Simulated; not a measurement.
# Al31SnP32: results and run times by method

The system is a supercell of composition Al31SnP32 with a charge of −1 per cell. A run at the HSE06 level (64 atoms, 1×1×1 shifted k mesh) needed 13 s, on one NVIDIA GB200 GPU and 8 threads of an Arm Neoverse V2. Every run below took under a minute.

Cell: 64 atoms, edges of 10.940 Å, angles of 90°, 20.46 Å³ per atom. Single point with forces, populations and analysis of states, run with an electronic-structure code. Settings: plane waves to 420 eV with PAW; a 1×1×1 shifted k mesh; no spin polarisation; symmetry off. HSE06 took 13 s on one NVIDIA GB200 GPU and 8 threads of an Arm Neoverse V2. Result: gap 0.78 eV, largest force 0.118 eV/Å.

Starting cell: 64 atoms, edges of 10.940 Å, angles of 90°, 20.46 Å³ per atom. Its atoms' positions may differ from those above. Relaxation of the atoms, run with an electronic-structure code. Further output: populations. Settings: plane waves to 420 eV with PAW; a 1×1×1 shifted k mesh; no spin polarisation; symmetry off. PBEsol took 4.4 s on one NVIDIA GB200 GPU and 8 threads of an Arm Neoverse V2. Result: gap 0.48 eV.

The HSE06 run was launched with `dft run in.yaml --threads 8 --pin off --max-ram 118750MiB --runs-dir r --events-out ev --progress --plain --backend cuda --devices 0, --max-vram 170GiB`.

Each time is the wall time of a single run on a host shared with other jobs, which makes it rough. Other jobs may have used the GPU too. The times of the program are those of a development build of December 2026. Gaps lie between the cell's highest filled and lowest empty level on the k mesh. Results belong to these settings; their convergence is not shown here.
